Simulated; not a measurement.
# The cost of calculations on ZnF2

The system is a crystal of composition ZnF2. A run at the r²SCAN level (6 atoms, 6×6×6 k mesh) finished in 20 s, on 1 thread of an Arm Neoverse V1, building on an earlier run.

Cell: 6 atoms, space group Fd-3m, edges of 6.263 Å, angles of 60°, 28.95 Å³ per atom. Single points, computed with an electronic-structure code. Settings: a 6×6×6 k mesh; no spin polarisation. Each one ran with 1 thread of an Arm Neoverse V1.

| Method | Basis | Gap (eV) | Pressure (GPa) | Wall time | Notes |
| --- | --- | --- | --- | --- | --- |
| PBE | PAW, 420 eV | 4.31 | 0.0 | 76 s | also forces, stress, bands on a path, DOS, Bader charges, populations and fields on a grid |
| r²SCAN | PAW, 500 eV | 5.08 | – | 20 s | started from an earlier run; also analysis of states |

No ratio is drawn from the two times, since the runs differ in settings.

The r²SCAN run was launched with `dft run input.yaml --threads 1 --pin off --max-ram 2560MiB --backend cpu --events-out ev --progress --plain --runs-dir out`.

Times are wall-clock times, each measured once on a host shared with other jobs, which makes it rough. The program was a development build of December 2026, and later builds may differ in speed. Gaps are read on the k mesh, which can miss the band edges. The results hold for the settings shown, and need not be converged.
